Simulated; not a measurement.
# C3H7NS at 8 levels of theory: results, times and hardware

C3H7NS (SMILES CNCC=S) has 12 atoms, and is taken here as neutral and with spin multiplicity 1. A run at the CCSD(T)/def2-TZVPP level (264 basis functions) needed 1.8 min, on 4 threads of an Intel Xeon Platinum 8488C (Sapphire Rapids). Every run below took under five minutes.

Neighbour distances include: C–S 1.61 Å, C–N 1.44 to 1.45 Å, C–C 1.50 Å, N–H 1.01 Å. Single points, computed with an electronic-structure code. Hardware for each run: 4 threads of an Intel Xeon Platinum 8488C (Sapphire Rapids).

| Method | Basis | Energy (hartree) | Correlation energy (hartree) | HOMO–LUMO gap (eV) | Dipole (D) | Wall time | Notes |
| --- | --- | --- | --- | --- | --- | --- | --- |
| PBE-D4 | def2-TZVPP (264 functions) | −571.12424 | – | 2.11 | 2.74 | 1.9 s | also forces |
| r²SCAN-D4 | def2-TZVPP (264 functions) | −571.38324 | – | 2.45 | 2.86 | 2.9 s | also forces |
| PBE0-D4 | def2-TZVPP (264 functions) | −571.17351 | – | 4.30 | – | 2.2 s |  |
| ωB97M-V | def2-TZVPP (264 functions) | −571.40884 | – | 8.70 | 2.68 | 7.5 s | also forces |
| ωB97X-V | def2-TZVPP (264 functions) | −571.40204 | – | 8.92 | – | 5.0 s |  |
| B2PLYP | def2-TZVPP (264 functions) | −571.23365 | – | – | – | 4.9 s | 9 frozen orbitals |
| MP2 | def2-QZVPP (508 functions) | −570.66713 | −0.95120 | – | – | 21 s | 9 frozen orbitals |
| CCSD(T) | def2-TZVPP (264 functions) | −570.67603 | −0.97957 | – | – | 1.8 min | 9 frozen orbitals |

At the same numerical settings on the same kind of machine, r²SCAN-D4/def2-TZVPP took about 1.6 times as long as PBE-D4/def2-TZVPP, and ωB97M-V/def2-TZVPP about 4.1 times. No ratio to PBE-D4/def2-TZVPP is drawn for the other higher levels, since the runs differ in settings.

The CCSD(T)/def2-TZVPP run was launched with `dft run in.yaml --threads 4 --pin off --events-out ev --progress --plain --max-ram 10444MiB`.

Each time is the wall time of a single run on a shared host, where other jobs can slow it. The program was a development build of December 2026, and later builds may differ in speed. Unless noted, its times include a search for a lower state from other starts. Results belong to these settings; their convergence is not shown here.
